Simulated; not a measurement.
# How long does MP2 take for GeH2O2?

GeH2O2 has 5 atoms, and is taken here with a charge of +1 and with spin multiplicity 2. A run at the MP2/def2-TZVPP level (138 basis functions) finished in 4.5 s, on 1 thread of an Arm Neoverse V2.

Neighbour distances: Ge–O 1.71 to 1.73 Å, O–H 0.98 Å. Single points, computed with an electronic-structure code. Settings: def2-TZVPP (138 functions); unrestricted. Each one ran with 1 thread of an Arm Neoverse V2.
- PBE: 3.3 s; energy −2227.96204 hartree
- HF: 4.2 s; energy −2226.06132 hartree
- B3LYP: 4.5 s; energy −2228.47196 hartree
- ωB97M-V: 17 s; energy −2228.26900 hartree
- MP2 (11 frozen orbitals): 4.5 s; energy −2226.74708 hartree, correlation energy −0.68573 hartree

No ratio to PBE is drawn for B3LYP, ωB97M-V or MP2, because of searches for a lower state.

The MP2 run was launched with `dft run input.yaml --threads 1 --pin off --max-ram 3480MiB --events-out events.jsonl --progress --plain --runs-dir runs`.

Each time is the wall time of a single run on a host shared with other jobs, which makes it rough. The times of the program are those of a development build of December 2026. Unless noted, its times include a search for a lower state from other starts. Results belong to these settings; their convergence is not shown here.
